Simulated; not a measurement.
How long does MP2 take for Na14Cl14?

Na14Cl14 has 28 atoms, and is taken here as neutral and with spin multiplicity 1. A run at the MP2/def2-SVP level (462 basis functions) needed 6.0 s, on one NVIDIA H100 GPU and 4 threads of an AMD EPYC 7R13 (Zen 3), building on an earlier run. Every run below took under ten seconds.

Neighbour distances: Na–Cl 2.61 to 2.76 Å, Na–Na 3.40 to 3.70 Å. Single points, computed with an electronic-structure code. Settings: no search from other starts; started from an earlier run. Hardware for each run: one NVIDIA H100 GPU and 4 threads of an AMD EPYC 7R13 (Zen 3).

Method     Basis                      Energy (hartree)  Correlation energy (hartree)  HOMO–LUMO gap (eV)  Wall time  Notes
PBE-D4     def2-TZVP (966 functions)  −8712.70712       –                             5.10                6.0 s      density fitting; also forces
r²SCAN-D4  def2-TZVP (966 functions)  −8716.19674       –                             6.03                6.0 s      density fitting
HF         def2-TZVP (966 functions)  −8701.03853       –                             11.73               4.4 s      density fitting
PBE0-D4    def2-TZVP (966 functions)  −8713.46107       –                             7.06                6.0 s      density fitting
MP2        def2-SVP (462 functions)   −8700.24816       −2.06641                      –                   6.0 s      84 frozen orbitals

No ratio to PBE-D4/def2-TZVP is drawn for r²SCAN-D4/def2-TZVP, PBE0-D4/def2-TZVP or MP2/def2-SVP, since the runs differ in settings.

The MP2/def2-SVP run was launched with:
    dft run in.yaml --threads 4 --pin off --events-out ev --progress --plain --max-ram 46080MiB --backend cuda --devices 0, --max-vram 37GiB

Times are wall-clock times, each measured once on a host shared with other jobs, which makes it rough. Other jobs may have used the GPU too. The program was a development build of December 2026, and later builds may differ in speed. The results hold for the settings shown, and need not be converged.
